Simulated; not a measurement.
# What PBEsol and HSE06 cost for CuZn15Si16P32

The system is a supercell of composition CuZn15Si16P32 with a charge of −1 per cell. A run at the HSE06 level (64 atoms, 1×1×1 shifted k mesh) took 18 s, on one NVIDIA GB200 GPU and 8 threads of an Arm Neoverse V2. Every run below took under a minute.

Cell: 64 atoms, edges of 10.705, 10.705 and 10.445 Å, angles of 90°, 18.70 Å³ per atom. Single point with forces, populations and analysis of states, run with an electronic-structure code. Settings: plane waves to 420 eV with PAW; a 1×1×1 shifted k mesh; no spin polarisation; symmetry off. HSE06 took 18 s on one NVIDIA GB200 GPU and 8 threads of an Arm Neoverse V2. Result: gap 2.43 eV, largest force 0.443 eV/Å.

Starting cell: 64 atoms, edges of 10.705, 10.705 and 10.445 Å, angles of 90°, 18.70 Å³ per atom. Its atoms' positions may differ from those above. Relaxation of the atoms, computed with an electronic-structure code. Further output: populations. Settings: plane waves to 420 eV with PAW; a 1×1×1 shifted k mesh; no spin polarisation; symmetry off. PBEsol took 3.8 s on one NVIDIA GB200 GPU and 8 threads of an Arm Neoverse V2. Result: gap 1.58 eV.

The HSE06 run was launched with `dft run in.yaml --threads 8 --pin off --max-ram 118750MiB --runs-dir r --events-out ev --progress --plain --backend cuda --devices 0, --max-vram 170GiB`.

Times are wall-clock times, each measured once on a shared host, where other jobs can slow it. Other jobs may have used the GPU too. The program was a development build of December 2026, and later builds may differ in speed. Gaps lie between the cell's highest filled and lowest empty level on the k mesh. Results belong to these settings; their convergence is not shown here.
